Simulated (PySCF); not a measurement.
# C4H7O: results and run times by method

C4H7O (SMILES C=C(C)C[O-]) has 12 atoms, and is taken here with a charge of −1 and with spin multiplicity 1. A run at the ωB97X-D3(BJ)/ma-def2-TZVP level (217 basis functions) needed 9.2 s in PySCF, on 1 thread of an Arm Neoverse V1.

Neighbour distances: C–O 1.33 Å, C–C 1.34 to 1.54 Å, C–H 1.10 to 1.15 Å. Single points, run with PySCF 2.14.0 (with in-house routines). Settings: density fitting. Each run used 1 thread of an Arm Neoverse V1.
- M06 (def2-SVPD, 159 functions; continuum solvent, methanol): 13 s; energy −231.61611 hartree, HOMO–LUMO gap 5.60 eV
- ωB97X-D3(BJ) (ma-def2-TZVP, 217 functions; continuum solvent, dichloromethane): 9.2 s; energy −232.10906 hartree, HOMO–LUMO gap 8.70 eV

No cost ratio is given, since the runs differ in settings.

Times are wall-clock times, each measured once on a shared host, where other jobs can slow it. The results hold for the settings shown, and need not be converged.
